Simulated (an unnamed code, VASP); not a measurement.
Timings for Na3GaF6: PBE and r²SCAN

The system is a crystal of composition Na3GaF6. A relaxation of cell and atoms at the r²SCAN+rVV10 level (10 atoms, 6×6×6 k mesh) needed 80 min in VASP, with 1 MPI rank on an Intel Xeon (Emerald Rapids).

Starting cell: 10 atoms, space group Fm-3m, edges of 5.717 Å, angles of 60°, 13.21 Å³ per atom. Relaxation of cell and atoms, run with VASP 6.6.1. Settings: plane waves to 660 eV with PAW (F, Ga_d, Na_pv); a 6×6×6 k mesh; no spin polarisation. r²SCAN+rVV10 took 80 min with 1 MPI rank on an Intel Xeon (Emerald Rapids). Result: relaxed volume 12.71 Å³/atom, gap 6.54 eV.

The time of r²SCAN+rVV10 includes a first relaxation with PBE, which took 19 min.

Another cell: 10 atoms, space group Fm-3m, edges of 5.794 Å, angles of 60°, 13.76 Å³ per atom. Single point with forces, stress, Bader charges and fields on a grid, run with the unnamed code. Settings: plane waves to 420 eV with PAW; an 8×8×8 k mesh; no spin polarisation; PBE. Result: gap 5.36 eV, pressure 0.0 GPa, largest force 0.031 eV/Å.

Each step of the r²SCAN+rVV10 run was launched with:
    mpirun -np 1 vasp_std > vasp.out

Each time is the wall time of a single run on a shared host, where other jobs can slow it. Gaps are read on the k mesh, which can miss the band edges. The results hold for the settings shown, and need not be converged.
